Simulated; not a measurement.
# The cost of calculations on LiGa32As32

The system is a supercell of composition LiGa32As32 with a charge of +1 per cell. A run at the HSE06 level (65 atoms, 1×1×1 shifted k mesh) needed 40 s, on one NVIDIA GB200 GPU and 8 threads of an Arm Neoverse V2. Every run below took under a minute.

Cell: 65 atoms, edges of 11.320 Å, angles of 90°, 22.32 Å³ per atom. Single point with forces, populations and analysis of states, computed with an electronic-structure code. Settings: plane waves to 420 eV with PAW; a 1×1×1 shifted k mesh; no spin polarisation; symmetry off. HSE06 took 40 s on one NVIDIA GB200 GPU and 8 threads of an Arm Neoverse V2. Result: largest force 0.087 eV/Å.

At one k point in this cell, the results of HSE06 may be off.

Starting cell: 65 atoms, edges of 11.320 Å, angles of 90°, 22.32 Å³ per atom. Its atoms' positions may differ from those above. Relaxation of the atoms, computed with an electronic-structure code. Further output: populations. Settings: plane waves to 420 eV with PAW; a 1×1×1 shifted k mesh; no spin polarisation; symmetry off. PBEsol took 5.7 s on one NVIDIA GB200 GPU and 8 threads of an Arm Neoverse V2. Result: gap 1.27 eV.

The HSE06 run was launched with `dft run in.yaml --threads 8 --pin off --max-ram 118750MiB --runs-dir r --events-out ev --progress --plain --backend cuda --devices 0, --max-vram 170GiB`.

Times are wall-clock times, each measured once on a shared host, where other jobs can slow it. Other jobs may have used the GPU too. The times of the program are those of a development build of December 2026. Gaps lie between the cell's highest filled and lowest empty level on the k mesh. Results belong to these settings; their convergence is not shown here.
